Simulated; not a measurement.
# Timings for C5H9ClO2: HF and r²SCAN

C5H9ClO2 (SMILES ClCC1COCOC1) has 17 atoms, and is taken here as neutral and with spin multiplicity 1. A run at the r²SCAN-D4/def2-SVP level (161 basis functions) needed 2.6 s, on 4 threads of an Arm Neoverse V1. Every run below took under ten seconds.

Neighbour distances: C–Cl 1.78 Å, C–O 1.40 to 1.41 Å, C–C 1.52 to 1.55 Å, C–H 1.09 to 1.10 Å. Single points, run with an electronic-structure code. Each run used 4 threads of an Arm Neoverse V1.
- r²SCAN-D4 (def2-SVP, 161 functions; no search from other starts): 2.6 s; energy −805.94965 hartree
- HF (STO-3G, 53 functions): 0.26 s; energy −794.56155 hartree

No cost ratio is given, since the runs differ in settings.

The r²SCAN-D4/def2-SVP run was launched with `dft run input.yaml --threads 4 --pin off --max-ram 7830MiB --events-out events.jsonl --progress --plain --runs-dir runs`.

Times are wall-clock times, each measured once on a host shared with other jobs, which makes it rough. The times of the program are those of a development build of December 2026. Unless noted, its times include a search for a lower state from other starts. Results belong to these settings; their convergence is not shown here.
